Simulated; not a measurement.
# C2H6AlO: results and run times by method

C2H6AlO (SMILES [CH2+][O][AlH][CH3]) has 10 atoms, and is taken here with a charge of +1 and with spin multiplicity 1. A run at the r²SCAN-D4/def2-SVP level (90 basis functions) finished in 2.3 s, on 1 thread of an Arm Neoverse V2. Every run below took under ten seconds.

Neighbour distances include: Al–O 1.77 Å, Al–C 1.96 Å, C–O 1.23 Å, Al–H 1.53 Å. Single points, computed with an electronic-structure code. Each run used 1 thread of an Arm Neoverse V2.
- r²SCAN-D4 (def2-SVP, 90 functions; no search from other starts): 2.3 s; energy −396.89993 hartree
- HF (STO-3G, 30 functions): 0.14 s; energy −391.02521 hartree

No ratio is drawn from the two times, since the runs differ in settings.

The r²SCAN-D4/def2-SVP run was launched with `dft run input.yaml --threads 1 --pin off --max-ram 2610MiB --events-out events.jsonl --progress --plain --runs-dir runs`.

Each time is the wall time of a single run on a shared host, where other jobs can slow it. The times of the program are those of a development build of December 2026. Unless noted, its times include a search for a lower state from other starts. The results hold for the settings shown, and need not be converged.
